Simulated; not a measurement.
# What LDA and CCSD(T) cost for CH2BrFO2Si

CH2BrFO2Si (SMILES O[Si]1(Br)OC1F) has 8 atoms, and is taken here as neutral and with spin multiplicity 1. A run at the CCSD(T)/def2-TZVPP level (242 basis functions) took 5.4 min, on 4 threads of an Arm Neoverse V2. Every run below took under ten minutes.

Neighbour distances include: Si–Br 2.17 Å, Si–O 1.62 to 1.65 Å, Si–C 1.80 Å, C–F 1.36 Å. Single points, run with an electronic-structure code. Hardware for each run: 4 threads of an Arm Neoverse V2.

| Method | Basis | Energy (hartree) | Correlation energy (hartree) | HOMO–LUMO gap (eV) | Dipole (D) | Wall time | Notes |
| --- | --- | --- | --- | --- | --- | --- | --- |
| LDA | def2-TZVPP (242 functions) | −3146.72540 | – | 4.79 | – | 1.5 s |  |
| revPBE-D4 | def2-TZVPP (242 functions) | −3153.12023 | – | 4.89 | – | 2.6 s |  |
| B97M-V | def2-TZVPP (242 functions) | −3152.85955 | – | 5.56 | – | 10 s |  |
| r²SCAN-D4 | def2-TZVPP (242 functions) | −3153.30754 | – | 5.52 | 0.97 | 6.5 s | also forces |
| CAM-B3LYP-D4 | def2-TZVPP (242 functions) | −3153.52728 | – | 9.65 | – | 5.0 s |  |
| HSE06-D4 | def2-TZVPP (242 functions) | −3152.75138 | – | 6.43 | – | 4.9 s |  |
| PBE0-D4 | def2-TZVPP (242 functions) | −3152.76589 | – | 7.21 | – | 4.5 s |  |
| B2PLYP | def2-TZVPP (242 functions) | −3152.79545 | – | – | – | 8.0 s | 18 frozen orbitals |
| MP2 | def2-QZVPP (447 functions) | −3151.50707 | −1.66547 | – | – | 28 s | 18 frozen orbitals |
| RPA@PBE | def2-TZVPP (242 functions) | −3151.59993 | −1.91357 | – | – | 7.0 s | 18 frozen orbitals |
| CCSD(T) | def2-TZVPP (242 functions) | −3151.09479 | −1.32522 | – | – | 5.4 min | 18 frozen orbitals |

With matching settings and hardware, B2PLYP/def2-TZVPP took about 5.3 times as long as LDA/def2-TZVPP, RPA@PBE/def2-TZVPP about 4.7 times and CCSD(T)/def2-TZVPP about 220 times. No ratio to LDA/def2-TZVPP is drawn for r²SCAN-D4/def2-TZVPP or MP2/def2-QZVPP, since the runs differ in settings.

The CCSD(T)/def2-TZVPP run was launched with `dft run in.yaml --threads 4 --pin off --events-out ev --progress --plain --max-ram 10444MiB`.

Each time is the wall time of a single run on a shared host, where other jobs can slow it. The program was a development build of December 2026, and later builds may differ in speed. Unless noted, its times include a search for a lower state from other starts. Results belong to these settings; their convergence is not shown here.
